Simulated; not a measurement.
What PBE and CCSD(T) cost for ZnAlSiH3OF2

ZnAlSiH3OF2 has 9 atoms, and is taken here with a charge of +1 and with spin multiplicity 2. A run at the CCSD(T)/def2-TZVPP level (283 basis functions) needed 26 s, on one NVIDIA H100 GPU and 2 threads of an AMD EPYC 7R13 (Zen 3).

Neighbour distances include: Zn–Al 2.42 Å, Zn–O 1.77 Å, Al–F 1.64 Å, Si–O 1.62 Å. Single points, run with an electronic-structure code. Settings: unrestricted. Each one ran with one NVIDIA H100 GPU and 2 threads of an AMD EPYC 7R13 (Zen 3).

Method     Basis                       Energy (hartree)  Correlation energy (hartree)  Wall time  Notes
PBE-D4     def2-TZVPP (283 functions)  −2587.22404       –                             8.0 s
r²SCAN-D4  def2-TZVPP (283 functions)  −2587.85840       –                             9.6 s
B3LYP-D4   def2-TZVPP (283 functions)  −2588.14153       –                             4.7 s
PBE0-D4    def2-TZVPP (283 functions)  −2587.27466       –                             6.5 s
ωB97M-V    def2-TZVPP (283 functions)  −2587.81705       –                             9.5 s
B2PLYP     def2-TZVPP (283 functions)  −2587.35801       –                             18 s       22 frozen orbitals
MP2        def2-QZVPP (501 functions)  −2585.73559       −1.48224                      19 s       22 frozen orbitals
CCSD(T)    def2-TZVPP (283 functions)  −2585.58667       −1.40648                      26 s       22 frozen orbitals

No ratio to PBE-D4/def2-TZVPP is drawn for the higher levels, because of different settings or searches for a lower state.

The CCSD(T)/def2-TZVPP run was launched with:
    dft run in.yaml --threads 2 --pin off --events-out ev --progress --plain --max-ram 22528MiB --backend cuda --devices 0, --max-vram 18GiB

Each time is the wall time of a single run on a host shared with other jobs, which makes it rough. Other jobs may have used the GPU too. The program was a development build of December 2026, and later builds may differ in speed. Unless noted, its times include a search for a lower state from other starts. The results hold for the settings shown, and need not be converged.
